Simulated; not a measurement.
The cost of calculations on SiNH6O

SiNH6O (SMILES N[SiH2][OH2+]) has 9 atoms, and is taken here with a charge of +1 and with spin multiplicity 1. A run at the CCSD(T)/def2-TZVP level (135 basis functions) took 18 s, on 1 thread of an Arm Neoverse V2.

Neighbour distances include: Si–O 1.92 Å, Si–N 1.67 Å, Si–H 1.47 Å, O–H 0.98 Å. Single points, run with an electronic-structure code. Each run used 1 thread of an Arm Neoverse V2.

Method   Basis                       Energy (hartree)  Correlation energy (hartree)  HOMO–LUMO gap (eV)  Wall time  Notes
PBE0     def2-TZVPD (174 functions)  −422.66141        –                             7.85                5.7 s      also forces
CCSD(T)  def2-TZVP (135 functions)   −422.23424        −0.61322                      –                   18 s       7 frozen orbitals

No ratio is drawn from the two times, since the runs differ in settings.

Another geometry was used too. Neighbour distances include: Si–O 1.93 Å, Si–N 1.69 Å, Si–H 1.45 Å, O–H 0.97 Å. Single point, computed with an electronic-structure code. Settings: def2-SVP (76 functions); no search from other starts. r²SCAN-D4 took 1.7 s on 1 thread of an Arm Neoverse V2. Result: energy −422.56377 hartree.

The CCSD(T)/def2-TZVP run was launched with:
    dft run input.yaml --threads 1 --pin off --max-ram 2610MiB --events-out events.jsonl --progress --plain --runs-dir runs

Times are wall-clock times, each measured once on a host shared with other jobs, which makes it rough. The times of the program are those of a development build of December 2026. Unless noted, its times include a search for a lower state from other starts. The results hold for the settings shown, and need not be converged.
